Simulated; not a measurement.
LuMoN3: results and run times by method

The system is a crystal of composition LuMoN3. A run at the r²SCAN level (5 atoms, 8×6×6 k mesh) needed 20 s, on 1 thread of an Intel Xeon 6975P-C (Granite Rapids). Every run below took under five minutes.

Cell: 5 atoms, space group Amm2, edges of 3.358, 5.550 and 5.550 Å, angles of 62.7°, 90° and 90°, 18.38 Å³ per atom. Single points with forces and stress, computed with an electronic-structure code. Settings: an 8×6×6 k mesh; no spin polarisation. Each run used 1 thread of an Intel Xeon 6975P-C (Granite Rapids).

Method  Basis        Gap (eV)  Pressure (GPa)  Largest force (eV/Å)  Wall time  Notes
PBE     PAW, 420 eV  1.12      0.0             0.003                 80 s       also bands on a path, DOS, Bader charges, populations and fields on a grid
r²SCAN  PAW, 500 eV  1.36      −2.5            0.388                 20 s

No cost ratio is given, since the runs differ in settings.

The r²SCAN run was launched with:
    dft run input.yaml --threads 1 --pin off --max-ram 2560MiB --backend cpu --events-out ev --progress --plain --runs-dir out

Each time is the wall time of a single run on a shared host, where other jobs can slow it. The program was a development build of December 2026, and later builds may differ in speed. Gaps are read on the k mesh, which can miss the band edges. The results hold for the settings shown, and need not be converged.
